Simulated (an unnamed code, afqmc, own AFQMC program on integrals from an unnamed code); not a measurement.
# How long does CCSD(T) take for CH8ClHfNOSi?

CH8ClHfNOSi has 14 atoms, and is taken here with a charge of +1 and with spin multiplicity 2. A run at the CCSD(T)/def2-TZVPP level (345 basis functions) finished in 5.7 min in the unnamed code, on one NVIDIA H100 GPU and 1 thread of an AMD EPYC 7R13 (Zen 3).

Neighbour distances include: Hf–Cl 2.38 Å, Hf–O 1.94 Å, Hf–N 2.02 Å, Hf–C 2.21 Å. The geometry need not be a minimum. Single points, computed with the unnamed code. Settings: unrestricted; core potential. Each one ran with one NVIDIA H100 GPU and 1 thread of an AMD EPYC 7R13 (Zen 3).

| Method | Basis | Energy (hartree) | Correlation energy (hartree) | Wall time | Notes |
| --- | --- | --- | --- | --- | --- |
| PBE | def2-TZVP (255 functions) | −970.08028 | – | 11 s |  |
| r²SCAN | def2-TZVP (255 functions) | −970.48199 | – | 13 s |  |
| B3LYP | def2-TZVP (255 functions) | −970.66314 | – | 9.0 s |  |
| PBE0 | def2-TZVP (255 functions) | −970.10866 | – | 11 s |  |
| ωB97M-V | def2-TZVP (255 functions) | −970.38238 | – | 21 s |  |
| B2PLYP | def2-TZVP (255 functions) | −970.02787 | – | 21 s | 17 frozen orbitals |
| MP2 | def2-QZVPP (632 functions) | −968.91072 | −1.08481 | 15 s | 17 frozen orbitals |
| CCSD(T) | def2-TZVPP (345 functions) | −968.91684 | −1.12885 | 5.7 min | 17 frozen orbitals |

No ratio to PBE/def2-TZVP is drawn for the higher levels, because of different settings or searches for a lower state.

The geometry is the same as above. Single point, computed with afqmc (an in-house AFQMC program). Settings: def2-SVP (150 functions); unrestricted; 37 correlated electrons; integrals made beforehand. AFQMC/CISD (phaseless, with the CISD trial state; statistical error 1.00 millihartree) result: energy −968.19946 hartree.

The CCSD(T)/def2-TZVPP run was launched with `dft run in.yaml --threads 1 --pin off --events-out ev --progress --plain --max-ram 15360MiB --backend cuda --devices 0, --max-vram 18GiB`.

Each time is the wall time of a single run on a host shared with other jobs, which makes it rough. Other jobs may have used the GPU too. The unnamed code was a development build of December 2026, and later builds may differ in speed. Unless noted, its times include a search for a lower state from other starts. The results hold for the settings shown, and need not be converged.
